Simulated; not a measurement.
# Timings for W2S4: PBE, PBE0 and more

W2S4 has 6 atoms, and is taken here as neutral and with spin multiplicity 3, which need not be its ground state. A run at the PBE0-D4/def2-TZVPD level (270 basis functions) took 34 s, on 4 threads of an Arm Neoverse V2. Every run below took under a minute.

Neighbour distances: W–W 2.34 Å, W–S 2.20 to 2.41 Å. Single points, run with an electronic-structure code. Settings: def2-TZVPD (270 functions); unrestricted; no search from other starts; core potential. Each run used 4 threads of an Arm Neoverse V2.

| Method | Energy (hartree) | Wall time | Notes |
| --- | --- | --- | --- |
| PBE-D4 | −1726.65606 | 11 s | started from an earlier run |
| r²SCAN-D4 | −1727.18657 | 27 s | started from an earlier run |
| PBE0-D4 | −1726.63196 | 34 s |  |

No ratio to PBE-D4 is drawn for r²SCAN-D4 or PBE0-D4, because of different settings or a start from an earlier run.

The PBE0-D4 run was launched with `dft run in.yaml --threads 4 --pin off --events-out ev --progress --plain --max-ram 4787MiB`.

Each time is the wall time of a single run on a host shared with other jobs, which makes it rough. The program was a development build of December 2026, and later builds may differ in speed. Results belong to these settings; their convergence is not shown here.
